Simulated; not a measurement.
# LuAl2Ge2 at 3 levels of theory: results, times and hardware

The system is a crystal of composition LuAl2Ge2. A relaxation at fixed volume at the HSE06 level (5 atoms, 6×6×4 k mesh) needed 3.4 min, on 4 threads of an Arm Neoverse V2. Every run below took under five minutes.

Starting cell: 5 atoms, space group P-3m1, edges of 4.255, 4.255 and 6.518 Å, angles of 90°, 90° and 120°, 20.44 Å³ per atom. Relaxations at fixed volume, run with an electronic-structure code. Settings: an 8×8×6 k mesh.
- PBE+SOC (plane waves to 420 eV with fully relativistic PAW; noncollinear spin; also populations): 75 s on 4 threads of an Intel Xeon 6975P-C (Granite Rapids); no gap
- r²SCAN (plane waves to 500 eV with PAW; no spin polarisation): 19 s on 4 threads of an Intel Xeon Platinum 8488C (Sapphire Rapids); no gap

No ratio is drawn from the two times, since the runs differ in hardware and settings.

Starting cell: 5 atoms, space group P-3m1, edges of 4.203, 4.203 and 6.480 Å, angles of 90°, 90° and 120°, 19.83 Å³ per atom. Relaxation at fixed volume, computed with an electronic-structure code. Settings: plane waves to 420 eV with PAW; a 6×6×4 k mesh; no spin polarisation. HSE06 took 3.4 min on 4 threads of an Arm Neoverse V2. Result: no gap.

The HSE06 run was launched with `dft run input.yaml --threads 4 --pin off --max-ram 8192MiB --backend cpu --events-out ev --progress --plain --runs-dir out`.

Times are wall-clock times, each measured once on a host shared with other jobs, which makes it rough. The program was a development build of December 2026, and later builds may differ in speed. With spin, its times can include a search for a lower state. Results belong to these settings; their convergence is not shown here.
